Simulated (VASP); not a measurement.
# AcN at 3 levels of theory: results, times and hardware

The system is a crystal of composition AcN. A run at the HSE06 level (2 atoms, 6×6×6 k mesh) took 32 min in VASP, with 1 MPI rank on an Intel Xeon.

Cell: 2 atoms, space group Fm-3m, edges of 3.917 Å, angles of 60°, 21.25 Å³ per atom. Single points, run with VASP 6.6.1. Settings: no spin polarisation. Each run used 1 MPI rank on an Intel Xeon.

| Method | Basis | k mesh | Gap (eV) | Pressure (GPa) | Wall time |
| --- | --- | --- | --- | --- | --- |
| PBE | PAW (Ac, N), 600 eV | 10×10×10 | 0.04 | −0.2 | 30 s |
| r²SCAN | PAW (Ac, N), 800 eV | 10×10×10 | 0.08 | −0.4 | 2.4 min |
| HSE06 | PAW (Ac, N), 520 eV | 6×6×6 | 0.62 | −1.7 | 32 min |

No ratio to PBE is drawn for r²SCAN or HSE06, since the runs differ in settings. The times of r²SCAN and HSE06 include a first step with PBE, which took 44 s and 21 s.

Each step of the HSE06 run was launched with `mpirun -np 1 vasp_std > vasp.out`.

Times are wall-clock times, each measured once on a shared host, where other jobs can slow it. Gaps are read on the k mesh, which can miss the band edges. The results hold for the settings shown, and need not be converged.
